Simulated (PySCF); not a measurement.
# The cost of calculations on VNH2OCl2

VNH2OCl2 (SMILES [NH2][V](=[O])([Cl])[Cl]) has 7 atoms, and is taken here as neutral and with spin multiplicity 1. A run at the CCSD/STO-3G level (48 basis functions) took 3.6 s in PySCF, on 1 thread of an Intel Xeon at 2.7 GHz. Every run below took under five minutes.

Neighbour distances: V–Cl 2.16 Å, V–O 1.54 Å, V–N 1.79 Å, N–H 1.01 Å. Single points, run with PySCF 2.14.0. Each one ran with 1 thread of an Intel Xeon at 2.7 GHz.
- SVWN5 (3-21G, 75 functions; also forces): 18 s; energy −1980.04598 hartree, HOMO–LUMO gap 3.04 eV, dipole 4.55 D
- HF (def2-SVP, 105 functions; also forces): 24 s; energy −1991.85223 hartree, HOMO–LUMO gap 12.14 eV, dipole 3.78 D
- B3LYP (6-31G*, 102 functions; also forces): 79 s; energy −1995.68693 hartree, HOMO–LUMO gap 4.69 eV, dipole 3.89 D
- PBE0 (def2-SVP, 105 functions; also forces): 88 s; energy −1994.58976 hartree, HOMO–LUMO gap 5.14 eV, dipole 3.68 D
- CCSD (STO-3G, 48 functions; 17 frozen orbitals): 3.6 s; energy −1971.70290 hartree, correlation energy −0.37126 hartree

With matching settings and hardware, PBE0/def2-SVP took about 3.6 times as long as HF/def2-SVP. No ratio to HF/def2-SVP is drawn for B3LYP/6-31G* or CCSD/STO-3G, since the runs differ in settings.

The CCSD/STO-3G run was launched with `OMP_NUM_THREADS=1 python input.py`.

Times are wall-clock times, each measured once on a host shared with other jobs, which makes it rough. Results belong to these settings; their convergence is not shown here.
